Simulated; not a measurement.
What LDA and CCSD(T) cost for CH6AsGaO2

CH6AsGaO2 (SMILES O[C](O)([GaH2])[AsH2]) has 11 atoms, and is taken here as neutral and with spin multiplicity 1. A run at the CCSD(T)/def2-SVP level (136 basis functions) finished in 16 s, on 4 threads of an Intel Xeon at 2.8 GHz. Every run below took under a minute.

Neighbour distances include: C–As 2.00 Å, Ga–C 2.01 Å, C–O 1.41 Å, As–H 1.52 to 1.53 Å. Single points, computed with an electronic-structure code. Hardware for each run: 4 threads of an Intel Xeon at 2.8 GHz.

Method     Basis                       Energy (hartree)  Correlation energy (hartree)  HOMO–LUMO gap (eV)  Dipole (D)  Wall time  Notes
LDA        def2-TZVPP (273 functions)  −4345.15886       –                             3.02                –           1.8 s
revPBE-D4  def2-TZVPP (273 functions)  −4352.57670       –                             3.22                –           2.6 s
B97M-V     def2-TZVPP (273 functions)  −4352.10015       –                             3.47                –           8.5 s
r²SCAN-D4  def2-TZVPP (273 functions)  −4352.81254       –                             3.64                0.99        5.5 s      also forces
BHLYP-D4   def2-TZVPP (273 functions)  −4352.79008       –                             6.99                –           4.2 s
HSE06-D4   def2-TZVPP (273 functions)  −4352.19235       –                             4.39                –           4.6 s
PBE0-D4    def2-TZVPP (273 functions)  −4352.20083       –                             5.15                –           4.2 s
PBE-QIDH   def2-TZVPP (273 functions)  −4351.50559       –                             –                   –           7.5 s      21 frozen orbitals
MP2        def2-TZVPP (273 functions)  −4349.71813       −1.15982                      –                   –           5.5 s      21 frozen orbitals
RPA@PBE    def2-TZVPP (273 functions)  −4350.27356       −1.80774                      –                   –           6.5 s      21 frozen orbitals
CCSD(T)    def2-SVP (136 functions)    −4348.82182       −1.02278                      –                   –           16 s       21 frozen orbitals

At the same numerical settings on the same kind of machine, PBE-QIDH/def2-TZVPP took about 4.1 times as long as LDA/def2-TZVPP, MP2/def2-TZVPP about 3.0 times and RPA@PBE/def2-TZVPP about 3.6 times. No ratio to LDA/def2-TZVPP is drawn for r²SCAN-D4/def2-TZVPP or CCSD(T)/def2-SVP, since the runs differ in settings.

The CCSD(T)/def2-SVP run was launched with:
    dft run in.yaml --threads 4 --pin off --events-out ev --progress --plain --max-ram 10444MiB

Each time is the wall time of a single run on a host shared with other jobs, which makes it rough. The times of the program are those of a development build of December 2026. Unless noted, its times include a search for a lower state from other starts. The results hold for the settings shown, and need not be converged.
